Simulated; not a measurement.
# Timings for LiAlO2: PBE, CCSD(T) and more

LiAlO2 has 4 atoms, and is taken here as neutral and with spin multiplicity 1. A run at the CCSD(T)/def2-TZVPP level (123 basis functions) took 13 s, on 2 threads of an Arm Neoverse N1, building on an earlier run. Every run below took under a minute.

Neighbour distances: Al–O 1.61 to 1.65 Å, Li–O 1.65 Å. Single points, run with an electronic-structure code. Settings: started from an earlier run. Each one ran with 2 threads of an Arm Neoverse N1.

| Method | Basis | Energy (hartree) | Correlation energy (hartree) | HOMO–LUMO gap (eV) | Dipole (D) | Wall time | Notes |
| --- | --- | --- | --- | --- | --- | --- | --- |
| LDA | def2-TZVP (113 functions) | −398.32863 | – | 2.81 | – | 0.80 s | no search from other starts |
| PBE-D4 | def2-TZVP (113 functions) | −400.26143 | – | 2.58 | – | 1.5 s | no search from other starts |
| B97M-V | def2-TZVP (113 functions) | −400.48361 | – | 2.89 | – | 7.0 s | no search from other starts |
| r²SCAN-D4 | def2-TZVP (113 functions) | −400.46641 | – | 3.36 | – | 2.8 s | no search from other starts |
| HF | def2-TZVP (113 functions) | −399.24502 | – | 9.14 | – | 0.65 s | no search from other starts |
| BHLYP-D4 | def2-TZVP (113 functions) | −400.49334 | – | 6.04 | – | 2.0 s | no search from other starts |
| PBE0-D4 | def2-TZVP (113 functions) | −400.26987 | – | 4.47 | 11.67 | 3.0 s | also forces |
| MP2 | def2-TZVP (113 functions) | −399.84608 | −0.60106 | – | – | 1.1 s | 7 frozen orbitals; no search from other starts |
| RPA@PBE | def2-TZVP (113 functions) | −400.10811 | −0.91008 | – | – | 2.7 s | 7 frozen orbitals; no search from other starts |
| CCSD(T) | def2-TZVPP (123 functions) | −399.86549 | −0.61973 | – | – | 13 s | 7 frozen orbitals; no search from other starts |

No ratio to PBE-D4/def2-TZVP is drawn for the higher levels, because of different settings or a start from an earlier run.

The CCSD(T)/def2-TZVPP run was launched with `dft run in.yaml --threads 2 --pin off --events-out ev --progress --plain --max-ram 4352MiB`.

Times are wall-clock times, each measured once on a shared host, where other jobs can slow it. The times of the program are those of a development build of December 2026. Unless noted, its times include a search for a lower state from other starts. Results belong to these settings; their convergence is not shown here.
